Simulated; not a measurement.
The cost of calculations on C2HFMgO

C2HFMgO has 6 atoms, and is taken here as neutral and with spin multiplicity 3, which need not be its ground state. A run at the r²SCAN-D4/def2-SVP level (79 basis functions) took 3.9 s, on 2 threads of an Intel Xeon at 2.5 GHz (Skylake/Cascade Lake). Every run below took under ten seconds.

Neighbour distances include: Mg–F 1.73 Å, Mg–O 2.17 Å, Mg–C 2.33 to 2.35 Å, C–O 1.19 Å. Single points, run with an electronic-structure code. Settings: unrestricted. Each one ran with 2 threads of an Intel Xeon at 2.5 GHz (Skylake/Cascade Lake).

Method     Basis                    Energy (hartree)  Wall time  Notes
r²SCAN-D4  def2-SVP (79 functions)  −451.48395        3.9 s      no search from other starts
HF         STO-3G (30 functions)    −444.24724        0.62 s

No cost ratio is given, since the runs differ in settings.

The r²SCAN-D4/def2-SVP run was launched with:
    dft run input.yaml --threads 2 --pin off --max-ram 4350MiB --events-out events.jsonl --progress --plain --runs-dir runs

Times are wall-clock times, each measured once on a shared host, where other jobs can slow it. The times of the program are those of a development build of December 2026. Unless noted, its times include a search for a lower state from other starts. The results hold for the settings shown, and need not be converged.
